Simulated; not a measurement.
# Timings for ZnAl15HO24: PBE, HSE06 and more

The system is a supercell of composition ZnAl15HO24 with a charge of −1 per cell. A run at the HSE06 level (41 atoms, 1×1×1 shifted k mesh) took 61 s, on 8 threads of an Arm Neoverse V2, building on an earlier run. Every run below took under five minutes.

Cell: 41 atoms, edges of 5.181, 10.361 and 10.361 Å, angles of 55.3°, 8.54 Å³ per atom. Single points with forces, run with an electronic-structure code. Settings: a 1×1×1 shifted k mesh; spin-polarised; total moment held. Each one ran with 8 threads of an Arm Neoverse V2.

| Method | Basis | Gap (eV) | Largest force (eV/Å) | Net moment (μB) | Wall time | Notes |
| --- | --- | --- | --- | --- | --- | --- |
| LDA | PAW (an earlier set), 420 eV | 0.16 | 0.348 | 1.00 | 5.4 s |  |
| PBE | PAW (an earlier set), 550 eV | 0.25 | 0.028 | 1.00 | 6.7 s |  |
| r²SCAN | PAW (an earlier set), 500 eV | 0.44 | 0.433 | 1.00 | 10 s |  |
| HSE06 | PAW (an earlier set), 420 eV | 0.99 | 0.575 | 1.00 | 61 s | started from an earlier run; also populations, field gradients and analysis of states |

No ratio to PBE is drawn for r²SCAN or HSE06, since the runs differ in settings. From LDA to HSE06 the gap goes from 0.16 to 0.99 eV. At one k point in this cell, the results of HSE06 may be off.

The HSE06 run was launched with `dft run input.yaml --threads 8 --pin off --max-ram 19783MiB --backend cpu --events-out ev --progress --plain --runs-dir out`.

Times are wall-clock times, each measured once on a host shared with other jobs, which makes it rough. The program was a development build of December 2026, and later builds may differ in speed. With spin, its times can include a search for a lower state. Gaps lie between the cell's highest filled and lowest empty level on the k mesh. The 1×1×1 mesh is coarse, and a denser one would cost more. Results belong to these settings; their convergence is not shown here.
